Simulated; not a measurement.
# How long does r²SCAN take for GeSiNCl?

GeSiNCl (SMILES N#[Si][Ge][Cl]) has 4 atoms, and is taken here as neutral and with spin multiplicity 1. A run at the r²SCAN-D4/def2-SVP level (82 basis functions) needed 1.4 s, on 2 threads of an Arm Neoverse V2.

Neighbour distances: Ge–Cl 2.17 Å, Ge–Si 2.48 Å, Si–N 1.57 Å. Single points, run with an electronic-structure code. Hardware for each run: 2 threads of an Arm Neoverse V2.

| Method | Basis | Energy (hartree) | HOMO–LUMO gap (eV) | Wall time | Notes |
| --- | --- | --- | --- | --- | --- |
| r²SCAN-D4 | def2-SVP (82 functions) | −2880.74802 | 1.56 | 1.4 s | no search from other starts |
| HF | STO-3G (41 functions) | −2845.54219 | – | 0.36 s |  |

No cost ratio is given, since the runs differ in settings.

The r²SCAN-D4/def2-SVP run was launched with `dft run input.yaml --threads 2 --pin off --max-ram 4350MiB --events-out events.jsonl --progress --plain --runs-dir runs`.

Times are wall-clock times, each measured once on a host shared with other jobs, which makes it rough. The times of the program are those of a development build of December 2026. Unless noted, its times include a search for a lower state from other starts. The results hold for the settings shown, and need not be converged.
